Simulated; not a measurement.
# What PBE and PBE0 cost for HfH2O3

HfH2O3 has 6 atoms, and is taken here as neutral and with spin multiplicity 3, which need not be its ground state. A run at the PBE0-D4/def2-TZVP level (145 basis functions) took 7.0 s, on 4 threads of an Arm Neoverse V1. Every run below took under ten seconds.

Neighbour distances: Hf–O 1.94 to 1.95 Å, O–O 1.52 Å, Hf–H 1.88 Å, O–H 0.96 Å. Single points, computed with an electronic-structure code. Settings: def2-TZVP (145 functions); unrestricted; no search from other starts; core potential. Each run used 4 threads of an Arm Neoverse V1.
- PBE-D4 (started from an earlier run): 2.4 s; energy −274.70638 hartree
- r²SCAN-D4 (started from an earlier run): 6.0 s; energy −274.82193 hartree
- PBE0-D4: 7.0 s; energy −274.64190 hartree

No ratio to PBE-D4 is drawn for r²SCAN-D4 or PBE0-D4, because of different settings or a start from an earlier run.

The PBE0-D4 run was launched with `dft run in.yaml --threads 4 --pin off --events-out ev --progress --plain --max-ram 3916MiB`.

Each time is the wall time of a single run on a host shared with other jobs, which makes it rough. The program was a development build of December 2026, and later builds may differ in speed. Results belong to these settings; their convergence is not shown here.
